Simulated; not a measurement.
# Timings for AlB2H2F: HF and r²SCAN

AlB2H2F has 6 atoms, and is taken here as neutral and with spin multiplicity 1. A run at the r²SCAN-D4/def2-SVP level (70 basis functions) finished in 2.7 s, on 1 thread of an Intel Xeon at 2.5 GHz (Skylake/Cascade Lake). Every run below took under ten seconds.

Neighbour distances: Al–F 1.67 Å, Al–B 1.93 Å, B–B 1.51 Å, B–H 1.18 Å. Single points, run with an electronic-structure code. Hardware for each run: 1 thread of an Intel Xeon at 2.5 GHz (Skylake/Cascade Lake).
- r²SCAN-D4 (def2-SVP, 70 functions; no search from other starts): 2.7 s; energy −392.79261 hartree, HOMO–LUMO gap 0.95 eV
- HF (STO-3G, 26 functions): 0.39 s; energy −386.80034 hartree

No cost ratio is given, since the runs differ in settings.

The r²SCAN-D4/def2-SVP run was launched with `dft run input.yaml --threads 1 --pin off --max-ram 2610MiB --events-out events.jsonl --progress --plain --runs-dir runs`.

Times are wall-clock times, each measured once on a shared host, where other jobs can slow it. The times of the program are those of a development build of December 2026. Unless noted, its times include a search for a lower state from other starts. The results hold for the settings shown, and need not be converged.
